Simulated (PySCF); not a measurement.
# How long does PBE0 take for C6H11N?

C6H11N (SMILES CCC(C)(C)C#N) has 18 atoms, and is taken here as neutral and with spin multiplicity 1. An NMR calculation at the PBE0/pcSseg-1 level (174 basis functions) finished in 33 s in PySCF, on 1 thread of an Arm Neoverse V1. Every run below took under a minute.

Neighbour distances: C–N 1.16 Å, C–C 1.47 to 1.55 Å, C–H 1.10 Å. NMR calculations, computed with PySCF 2.14.0 (with in-house routines). Settings: pcSseg-1 (174 functions); density fitting. Hardware for each run: 1 thread of an Arm Neoverse V1.

| Method | Mean C shielding (ppm) | Mean H shielding (ppm) | HOMO–LUMO gap (eV) | Wall time | Notes |
| --- | --- | --- | --- | --- | --- |
| CAM-B3LYP | 137.3 | 30.11 | 12.35 | 27 s |  |
| PBE0 | 139.7 | 30.05 | 10.09 | 33 s | also field gradients and fields on a grid |

No ratio is drawn from the two times, since the runs differ in settings.

Each time is the wall time of a single run on a shared host, where other jobs can slow it. Results belong to these settings; their convergence is not shown here.
